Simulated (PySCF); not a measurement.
C4H4FN3: results and run times by method

C4H4FN3 (SMILES [H]N=Cc1cnc(F)[nH]1) has 12 atoms, and is taken here as neutral and with spin multiplicity 1. A run at the PBE0/def2-SVP level (132 basis functions) took 11 s in PySCF, on 1 thread of an Arm Neoverse N1.

Neighbour distances include: C–F 1.32 Å, C–N 1.26 to 1.38 Å, C–C 1.38 to 1.45 Å, N–H 1.01 to 1.02 Å. Single point, run with PySCF 2.14.0 (with in-house routines). Settings: def2-SVP (132 functions); density fitting; continuum solvent, chloroform. PBE0 took 11 s on 1 thread of an Arm Neoverse N1. Result: energy −418.15081 hartree, HOMO–LUMO gap 5.70 eV, dipole 2.82 D.

The geometry is the same as above. NMR calculation with field gradients and fields on a grid, computed with PySCF 2.14.0 (with in-house routines). Settings: pcSseg-1 (156 functions); density fitting; continuum solvent, chloroform. KT2 took 32 s on 1 thread of an Arm Neoverse N1. Result: mean C shielding 50.5 ppm, mean H shielding 23.17 ppm, HOMO–LUMO gap 3.75 eV.

Each time is the wall time of a single run on a host shared with other jobs, which makes it rough. The results hold for the settings shown, and need not be converged.
